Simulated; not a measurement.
# Cu2N2H4: results and run times by method

Cu2N2H4 has 8 atoms, and is taken here as neutral and with spin multiplicity 1. A run at the CCSD(T)/def2-TZVP level (176 basis functions) needed 53 s, on 4 threads of an Arm Neoverse V2, building on an earlier run.

Neighbour distances: Cu–Cu 2.22 Å, Cu–N 1.97 Å, N–H 1.02 Å. Single points, run with an electronic-structure code. Settings: def2-TZVP (176 functions); no search from other starts; started from an earlier run. Hardware for each run: 4 threads of an Arm Neoverse V2.

| Method | Energy (hartree) | Correlation energy (hartree) | HOMO–LUMO gap (eV) | Wall time | Notes |
| --- | --- | --- | --- | --- | --- |
| PBE-D4 | −3392.44164 | – | 1.87 | 2.5 s | also forces |
| revPBE-D4 | −3392.83585 | – | 1.86 | 2.2 s |  |
| r²SCAN-D4 | −3392.96507 | – | 2.13 | 4.5 s |  |
| HF | −3389.14700 | – | 10.07 | 2.1 s |  |
| PBE0-D4 | −3392.43088 | – | 4.12 | 3.5 s |  |
| r²SCANh-D4 | −3392.91198 | – | 3.02 | 5.5 s |  |
| ωB97X-V | −3392.68647 | – | 8.27 | 8.5 s |  |
| PBE-QIDH | −3391.84379 | – | – | 5.5 s | 20 frozen orbitals |
| RPA@PBE | −3390.81102 | −1.78351 | – | 4.4 s | 20 frozen orbitals |
| CCSD(T) | −3390.42443 | −1.27741 | – | 53 s | 20 frozen orbitals |

No ratio to PBE-D4 is drawn for the higher levels, since the runs differ in settings.

The CCSD(T) run was launched with `dft run in.yaml --threads 4 --pin off --events-out ev --progress --plain --max-ram 3916MiB`.

Times are wall-clock times, each measured once on a shared host, where other jobs can slow it. The times of the program are those of a development build of December 2026. The results hold for the settings shown, and need not be converged.
